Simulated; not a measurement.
# What r²SCAN and HSE06 cost for Ga31SnAs32

The system is a supercell of composition Ga31SnAs32 with a charge of +2 per cell. A run at the HSE06 level (64 atoms, 1×1×1 shifted k mesh) needed 95 s, on one NVIDIA GB200 GPU and 8 threads of an Arm Neoverse V2. Every run below took under five minutes.

Cell: 64 atoms, edges of 11.320 Å, angles of 90°, 22.67 Å³ per atom. Single points with forces, populations and analysis of states, computed with an electronic-structure code. Settings: a 1×1×1 shifted k mesh; spin-polarised; symmetry off. Each run used one NVIDIA GB200 GPU and 8 threads of an Arm Neoverse V2.

| Method | Basis | Gap (eV) | Largest force (eV/Å) | Net moment (μB) | Wall time |
| --- | --- | --- | --- | --- | --- |
| r²SCAN | PAW, 500 eV | 0.04 | 0.077 | 0.92 | 9.1 s |
| HSE06 | PAW, 420 eV | – | 0.151 | – | 95 s |

No ratio is drawn from the two times, since the runs differ in settings. At one k point in this cell, the results of HSE06 may be off.

The HSE06 run was launched with `dft run in.yaml --threads 8 --pin off --max-ram 118750MiB --runs-dir r --events-out ev --progress --plain --backend cuda --devices 0, --max-vram 170GiB`.

Each time is the wall time of a single run on a host shared with other jobs, which makes it rough. Other jobs may have used the GPU too. The program was a development build of December 2026, and later builds may differ in speed. With spin, its times can include a search for a lower state. Gaps lie between the cell's highest filled and lowest empty level on the k mesh. The results hold for the settings shown, and need not be converged.
